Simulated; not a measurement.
# Timings for CH5F2NOSi: LDA, CCSD(T) and more

CH5F2NOSi (SMILES CO[Si](N)(F)F) has 11 atoms, and is taken here as neutral and with spin multiplicity 1. A run at the CCSD(T)/def2-TZVPP level (267 basis functions) needed 5.8 min, on 4 threads of an Arm Neoverse V1. Every run below took under ten minutes.

Neighbour distances include: Si–F 1.59 Å, Si–O 1.61 Å, Si–N 1.67 Å, C–O 1.41 Å. Single points, computed with an electronic-structure code. Each run used 4 threads of an Arm Neoverse V1.

| Method | Basis | Energy (hartree) | Correlation energy (hartree) | HOMO–LUMO gap (eV) | Dipole (D) | Wall time | Notes |
| --- | --- | --- | --- | --- | --- | --- | --- |
| LDA | def2-TZVPP (267 functions) | −656.88338 | – | 6.54 | – | 1.4 s |  |
| BLYP-D4 | def2-TZVPP (267 functions) | −660.61614 | – | 6.35 | – | 2.5 s |  |
| B97M-V | def2-TZVPP (267 functions) | −660.49325 | – | 7.18 | – | 10 s |  |
| r²SCAN-D4 | def2-TZVPP (267 functions) | −660.47650 | – | 7.56 | 1.66 | 5.5 s | also forces |
| HF | 6-31G (68 functions) | −657.89436 | – | – | 2.04 | 1.2 s | also forces |
| HSE06-D4 | def2-TZVPP (267 functions) | −660.14708 | – | 8.17 | – | 3.7 s |  |
| PBE0-D4 | def2-TZVPP (267 functions) | −660.17053 | – | 8.95 | – | 3.5 s |  |
| r²SCAN0-D4 | def2-TZVPP (267 functions) | −660.42656 | – | 9.66 | – | 6.0 s |  |
| B2PLYP | def2-TZVPP (267 functions) | −660.32490 | – | – | – | 6.5 s | 10 frozen orbitals |
| MP2 | def2-QZVPP (505 functions) | −659.68153 | −1.33512 | – | – | 26 s | 10 frozen orbitals |
| RPA@PBE | def2-TZVPP (267 functions) | −660.14980 | −1.90327 | – | – | 6.0 s | 10 frozen orbitals |
| CCSD(T) | def2-TZVPP (267 functions) | −659.61452 | −1.29631 | – | – | 5.8 min | 10 frozen orbitals |

On like hardware and at like settings, B2PLYP/def2-TZVPP took about 4.7 times as long as LDA/def2-TZVPP, RPA@PBE/def2-TZVPP about 4.3 times and CCSD(T)/def2-TZVPP about 250 times. No ratio to LDA/def2-TZVPP is drawn for r²SCAN-D4/def2-TZVPP or MP2/def2-QZVPP, since the runs differ in settings.

The CCSD(T)/def2-TZVPP run was launched with `dft run in.yaml --threads 4 --pin off --events-out ev --progress --plain --max-ram 10444MiB`.

Times are wall-clock times, each measured once on a host shared with other jobs, which makes it rough. The times of the program are those of a development build of December 2026. Unless noted, its times include a search for a lower state from other starts. The results hold for the settings shown, and need not be converged.
